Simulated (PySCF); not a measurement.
# C6H9FSSi at 2 levels of theory: results, times and hardware

C6H9FSSi (SMILES CSC1=CC=C(CF)[SiH2]1) has 18 atoms, and is taken here as neutral and with spin multiplicity 1. An NMR calculation at the PBE0/pcSseg-1 level (212 basis functions) needed 86 s in PySCF, on 1 thread of an Arm Neoverse N1. Every run below took under five minutes.

Neighbour distances include: C–S 1.74 to 1.82 Å, Si–C 1.89 to 1.90 Å, C–F 1.38 Å, C–C 1.34 to 1.49 Å. NMR calculation with field gradients, run with PySCF 2.14.0 (with in-house routines). Settings: pcSseg-1 (212 functions); density fitting; continuum solvent, benzene. CAM-B3LYP took 51 s on 1 thread of an Arm Neoverse V1. Result: mean C shielding 67.3 ppm, mean H shielding 27.27 ppm, HOMO–LUMO gap 6.55 eV.

Another geometry was used too. Neighbour distances include: C–S 1.74 to 1.82 Å, Si–C 1.88 to 1.90 Å, C–F 1.38 Å, C–C 1.35 to 1.49 Å. NMR calculation with field gradients and a triplet excitation, computed with PySCF 2.14.0 (with in-house routines). Settings: pcSseg-1 (212 functions); density fitting. PBE0 took 86 s on 1 thread of an Arm Neoverse N1. Result: mean C shielding 70.3 ppm, mean H shielding 27.13 ppm, HOMO–LUMO gap 4.09 eV.

Times are wall-clock times, each measured once on a shared host, where other jobs can slow it. Results belong to these settings; their convergence is not shown here.
